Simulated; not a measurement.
# How long does r²SCAN take for NaAl2O3?

The system is a crystal of composition NaAl2O3. A run at the r²SCAN level (12 atoms, 6×6×6 k mesh) took 21 s, on 1 thread of an Intel Xeon 6975P-C (Granite Rapids). Every run below took under a minute.

Cell: 12 atoms, space group C2/m, edges of 5.058, 5.058 and 5.903 Å, angles of 98.3°, 98.3° and 120°, 10.44 Å³ per atom. Single points with forces and stress, computed with an electronic-structure code. Settings: no spin polarisation. Each run used 1 thread of an Intel Xeon 6975P-C (Granite Rapids).
- PBE (plane waves to 420 eV with PAW; 4×4×4 mesh): 3.8 s; gap 1.60 eV, pressure 0.0 GPa, largest force 0.005 eV/Å
- r²SCAN (plane waves to 500 eV with PAW; 6×6×6 mesh): 21 s; gap 1.83 eV, pressure −4.9 GPa, largest force 0.303 eV/Å

No cost ratio is given, since the runs differ in settings.

The r²SCAN run was launched with `dft run input.yaml --threads 1 --pin off --max-ram 2560MiB --backend cpu --events-out ev --progress --plain --runs-dir out`.

Times are wall-clock times, each measured once on a host shared with other jobs, which makes it rough. The times of the program are those of a development build of December 2026. Gaps are read on the k mesh, which can miss the band edges. Results belong to these settings; their convergence is not shown here.
